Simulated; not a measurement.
# How long does PBE0 take for Ta3S8?

Ta3S8 has 11 atoms, and is taken here with a charge of −1 and with spin multiplicity 3, which need not be its ground state. A run at the PBE0-D4/def2-SVP level (240 basis functions) finished in 37 s, on 4 threads of an Arm Neoverse V2. Every run below took under a minute.

Neighbour distances: Ta–Ta 3.11 to 3.62 Å, Ta–S 2.17 to 2.63 Å. Single points, run with an electronic-structure code. Settings: def2-SVP (240 functions); unrestricted; no search from other starts; core potential. Each run used 4 threads of an Arm Neoverse V2.

| Method | Energy (hartree) | Wall time | Notes |
| --- | --- | --- | --- |
| PBE-D4 | −3355.08777 | 19 s | started from an earlier run |
| r²SCAN-D4 | −3356.21372 | 56 s | started from an earlier run |
| PBE0-D4 | −3355.17205 | 37 s |  |

No ratio to PBE-D4 is drawn for r²SCAN-D4 or PBE0-D4, because of different settings or a start from an earlier run.

The PBE0-D4 run was launched with `dft run in.yaml --threads 4 --pin off --events-out ev --progress --plain --max-ram 6963MiB`.

Each time is the wall time of a single run on a shared host, where other jobs can slow it. The program was a development build of December 2026, and later builds may differ in speed. Results belong to these settings; their convergence is not shown here.
